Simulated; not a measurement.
# P3 at 13 levels of theory: results, times and hardware

P3 has 3 atoms, and is taken here as neutral and with spin multiplicity 4, which need not be its ground state. A run at the CCSD(T)/def2-QZVPP level (210 basis functions) needed 53 s, on 4 threads of an Arm Neoverse V2. Every run below took under a minute.

Neighbour distances: P–P 2.06 Å. Single points, run with an electronic-structure code. Settings: unrestricted.

| Method | Basis | Energy (hartree) | Correlation energy (hartree) | Wall time | Hardware | Notes |
| --- | --- | --- | --- | --- | --- | --- |
| LDA | cc-pVDZ (54 functions) | −1020.20379 | – | 1.6 s | 1 thread, Arm Neoverse V1 |  |
| PBE | cc-pVDZ (54 functions) | −1023.52121 | – | 3.6 s | 1 thread, Arm Neoverse V1 |  |
| r²SCAN | cc-pVDZ (54 functions) | −1023.91312 | – | 4.5 s | 1 thread, Arm Neoverse V1 |  |
| HF | cc-pVDZ (54 functions) | −1022.19271 | – | 0.72 s | 1 thread, Arm Neoverse V1 |  |
| B3LYP | cc-pVDZ (54 functions) | −1024.03467 | – | 2.6 s | 1 thread, Arm Neoverse V1 |  |
| PBE0 | cc-pVDZ (54 functions) | −1023.60215 | – | 2.5 s | 1 thread, Arm Neoverse V1 |  |
| ωB97M-V | cc-pVDZ (54 functions) | −1023.92252 | – | 11 s | 1 thread, Arm Neoverse V1 |  |
| B2PLYP | cc-pVDZ (54 functions) | −1023.59057 | – | 3.3 s | 1 thread, Arm Neoverse V1 | 15 frozen orbitals |
| MP2 | cc-pVDZ (54 functions) | −1022.45192 | −0.25921 | 2.2 s | 1 thread, Arm Neoverse V1 | 15 frozen orbitals; also forces |
| RPA@PBE | cc-pVDZ (54 functions) | −1022.65526 | −0.51192 | 5.5 s | 1 thread, Arm Neoverse V1 | 15 frozen orbitals |
| CCSD(T) | cc-pVDZ (54 functions) | −1022.51783 | −0.32512 | 8.0 s | 1 thread, Arm Neoverse V1 | 15 frozen orbitals |
| CCSD(T) | def2-TZVPP (126 functions) | −1022.62897 | −0.41546 | 19 s | 1 × NVIDIA H100 + 2 threads, AMD EPYC 7R13 (Zen 3) | 15 frozen orbitals |
| CCSD(T) | def2-QZVPP (210 functions) | −1022.68589 | −0.44334 | 53 s | 4 threads, Arm Neoverse V2 | 15 frozen orbitals |
| CCSDT(Q) | cc-pVDZ (54 functions) | −1022.52231 | −0.32959 | 56 s | 1 thread, Arm Neoverse V1 | 15 frozen orbitals |

No ratio to PBE/cc-pVDZ is drawn for the higher levels, because of different hardware or settings or searches for a lower state. ⟨S²⟩ of the unrestricted determinant reaches 4.20, against 3.75 for a pure spin state. CCSDT(Q)/cc-pVDZ lies 4.48 millihartree below CCSD(T)/cc-pVDZ. The T1 diagnostic reaches 0.055, so coupled cluster is less dependable here than usual.

Another geometry was used too. Neighbour distances: P–P 2.06 to 2.08 Å. The geometry need not be a minimum. Single points, computed with an electronic-structure code. Hardware for each run: 1 thread of an Arm Neoverse V1.

| Method | Basis | Energy (hartree) | Wall time | Notes |
| --- | --- | --- | --- | --- |
| PBE | cc-pVDZ (54 functions) | −1023.52168 | 3.4 s | unrestricted |
| SC-NEVPT2(13,9) | 6-31G (39 functions) | −1022.15629 | 7.0 s | frozen core; restricted open-shell; also forces |

No cost ratio is given, since the runs differ in settings.

The CCSD(T)/def2-QZVPP run was launched with `dft run in.yaml --threads 4 --pin off --events-out ev --progress --plain --max-ram 9574MiB`.

Times are wall-clock times, each measured once on a shared host, where other jobs can slow it. Other jobs may have used the GPU too. The times of the program are those of a development build of December 2026. Unless noted, its times include a search for a lower state from other starts. Results belong to these settings; their convergence is not shown here.
